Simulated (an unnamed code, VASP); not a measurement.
# What PBE and r²SCANh cost for CuB16P16

The system is a supercell of composition CuB16P16 with a charge of +1 per cell. A run at the r²SCANh level (33 atoms, 1×1×1 k mesh) finished in 6.8 min in VASP, with 1 MPI rank on an Intel Xeon.

Cell: 33 atoms, edges of 7.878 Å, angles of 109.5°, 11.40 Å³ per atom. Single points with forces and stress, computed with VASP 6.6.1. Settings: a 1×1×1 k mesh; no spin polarisation.

| Method | Basis | Largest force (eV/Å) | Wall time | Hardware | Notes |
| --- | --- | --- | --- | --- | --- |
| PBE | PAW (B, Cu, P), 520 eV | 0.009 | 2.0 min | 1 MPI rank, AMD EPYC 7R13 (Zen 3) | also fields on a grid |
| r²SCANh | PAW (B, Cu, P), 580 eV | 0.085 | 6.8 min | 1 MPI rank, Intel Xeon | PRECFOCK = Fast |

No cost ratio is given, since the runs differ in hardware and settings. The time of r²SCANh includes a first step with PBE, which took 1.9 min. A busy host probably lengthened the run of PBE.

Cell: 33 atoms, edges of 7.878 Å, angles of 109.5°, 11.40 Å³ per atom. Its atoms' positions may differ from those above. Single points with forces, computed with the unnamed code. Settings: no spin polarisation. Each one ran with 8 threads of an Arm Neoverse V1.

| Method | Basis | k mesh | Gap (eV) | Largest force (eV/Å) |
| --- | --- | --- | --- | --- |
| PBE | PAW (an earlier set), 420 eV | 2×2×2 shifted | 2.10 | 0.076 |
| r²SCAN | PAW (an earlier set), 500 eV | 1×1×1 shifted | 3.24 | 0.086 |

Each step of the r²SCANh run was launched with `mpirun -np 1 vasp_gam > vasp.out`.

Each time is the wall time of a single run on a host shared with other jobs, which makes it rough. Gaps lie between the cell's highest filled and lowest empty level on the k mesh. The 1×1×1 mesh is coarse, and a denser one would cost more. The results hold for the settings shown, and need not be converged.
